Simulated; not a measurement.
B2PH at 12 levels of theory: results, times and hardware

B2PH has 4 atoms, and is taken here as neutral and with spin multiplicity 5, which need not be its ground state. A run at the CCSDT(Q)/cc-pVDZ level (51 basis functions) finished in 26 s, on 1 thread of an Intel Xeon Platinum 8581C (Emerald Rapids). Every run below took under a minute.

Neighbour distances: B–P 1.76 Å, B–B 1.55 Å, B–H 1.18 Å. Single points, computed with an electronic-structure code. Settings: cc-pVDZ (51 functions). Hardware for each run: 1 thread of an Intel Xeon Platinum 8581C (Emerald Rapids).

Method            Energy (hartree)  Correlation energy (hartree)  Wall time  Notes
PBE               −391.19904        –                             0.75 s     unrestricted
r²SCAN            −391.38661        –                             1.3 s      unrestricted
HF                −390.54593        –                             0.39 s     unrestricted
B3LYP             −391.46578        –                             0.90 s     unrestricted
PBE0              −391.24551        –                             0.93 s     unrestricted
ωB97M-V           −391.39352        –                             2.7 s      unrestricted
B2PLYP            −391.24706        –                             1.1 s      7 frozen orbitals; unrestricted
MP2               −390.73534        −0.18940                      0.66 s     7 frozen orbitals; unrestricted
RPA@PBE           −390.91461        −0.38697                      0.96 s     7 frozen orbitals; unrestricted
SC-NEVPT2(12,11)  −390.73446        –                             7.5 s      frozen core; restricted open-shell
CCSD(T)           −390.78425        −0.23832                      1.5 s      7 frozen orbitals; unrestricted
CCSDT(Q)          −390.78624        −0.24031                      26 s       7 frozen orbitals; unrestricted

No ratio to PBE is drawn for the higher levels, because of different settings or searches for a lower state. CCSDT(Q) lies 1.99 millihartree below CCSD(T).

The CCSDT(Q) run was launched with:
    dft run in.yaml --threads 1 --pin off --events-out ev --progress --plain --max-ram 2393MiB

Times are wall-clock times, each measured once on a shared host, where other jobs can slow it. The times of the program are those of a development build of December 2026. Unless noted, its times include a search for a lower state from other starts. Results belong to these settings; their convergence is not shown here.
